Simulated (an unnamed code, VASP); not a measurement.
How long does HSE06 take for SnGe3Te4?

The system is a crystal of composition SnGe3Te4. A run at the HSE06 level (8 atoms, 2×2×4 k mesh) needed 76 s in the unnamed code, on one NVIDIA H100 GPU and 2 threads of an AMD EPYC 7R13 (Zen 3).

Cell: 8 atoms, space group Cm, edges of 7.509, 7.509 and 4.469 Å, angles of 93.1°, 93.1° and 69.2°, 29.38 Å³ per atom. Single points with forces, stress and bands on a path, computed with the unnamed code. Settings: no spin polarisation.

Method  Basis        k mesh  Gap (eV)  Pressure (GPa)  Largest force (eV/Å)  Wall time  Hardware                                            Notes
PBE     PAW, 420 eV  4×4×6   0.43      0.9             0.175                 42 s       2 threads, AMD EPYC 7R13 (Zen 3)
r²SCAN  PAW, 500 eV  4×4×6   0.53      0.0             0.001                 43 s       2 threads, AMD EPYC 7R13 (Zen 3)
HSE06   PAW, 420 eV  2×2×4   0.72      −0.3            0.116                 76 s       1 × NVIDIA H100 + 2 threads, AMD EPYC 7R13 (Zen 3)  also fields on a grid
PBE0    PAW, 420 eV  2×2×4   1.31      −0.2            0.143                 64 s       1 × NVIDIA H100 + 2 threads, AMD EPYC 7R13 (Zen 3)  also fields on a grid

No ratio to PBE is drawn for r²SCAN, HSE06 or PBE0, since the runs differ in hardware or settings.

Starting cell: 8 atoms, space group Cm, edges of 7.541, 7.541 and 4.440 Å, angles of 92.1°, 92.1° and 69.6°, 29.56 Å³ per atom. Relaxation of cell and atoms, run with VASP 6.6.1. Settings: plane waves to 550 eV with PAW (Ge_d, Sn_d, Te); a 4×4×6 k mesh; no spin polarisation; r²SCAN. Result: relaxed volume 29.32 Å³/atom, gap 0.52 eV.

Each step of the r²SCAN (VASP) run was launched with:
    mpirun -np 1 vasp_std > vasp.out

Times are wall-clock times, each measured once on a host shared with other jobs, which makes it rough. Other jobs may have used the GPU too. The times of the unnamed code are those of a development build of December 2026. Gaps are read on the k mesh, which can miss the band edges. Results belong to these settings; their convergence is not shown here.
